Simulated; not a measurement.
How long does HSE06 take for KNbCl6?

The system is a crystal of composition KNbCl6. A run at the HSE06 level (8 atoms, 4×4×4 k mesh) needed 2.6 min, on 4 threads of an Arm Neoverse V2. Every run below took under five minutes.

Cell: 8 atoms, space group F-43m, edges of 6.904 Å, angles of 60°, 29.09 Å³ per atom. Single points with forces, stress and bands on a path, computed with an electronic-structure code. Settings: a 4×4×4 k mesh; no spin polarisation. Hardware for each run: 4 threads of an Arm Neoverse V2.

Method  Basis        Gap (eV)  Pressure (GPa)  Largest force (eV/Å)  Wall time  Notes
PBE     PAW, 420 eV  2.04      1.6             0.059                 7.8 s
r²SCAN  PAW, 500 eV  2.33      0.6             0.021                 8.8 s
HSE06   PAW, 420 eV  3.15      0.3             0.294                 2.6 min
PBE0    PAW, 420 eV  3.89      0.3             0.301                 2.6 min    also fields on a grid

No ratio to PBE is drawn for r²SCAN, HSE06 or PBE0, since the runs differ in settings. The gap is 1.11 eV wider with HSE06 than with PBE.

Starting cell: 8 atoms, space group F-43m, edges of 6.957 Å, angles of 60°, 29.79 Å³ per atom. Relaxation of cell and atoms, computed with an electronic-structure code. Settings: plane waves to 500 eV with PAW; a 4×4×4 k mesh; no spin polarisation. r²SCAN+rVV10 took 53 s on 4 threads of an Arm Neoverse V2. Result: relaxed volume 29.09 Å³/atom, gap 2.32 eV.

The HSE06 run was launched with:
    dft run input.yaml --threads 4 --pin off --max-ram 5529MiB --backend cpu --events-out ev --progress --plain --runs-dir out

Times are wall-clock times, each measured once on a host shared with other jobs, which makes it rough. The times of the program are those of a development build of December 2026. Gaps are read on the k mesh, which can miss the band edges. The results hold for the settings shown, and need not be converged.
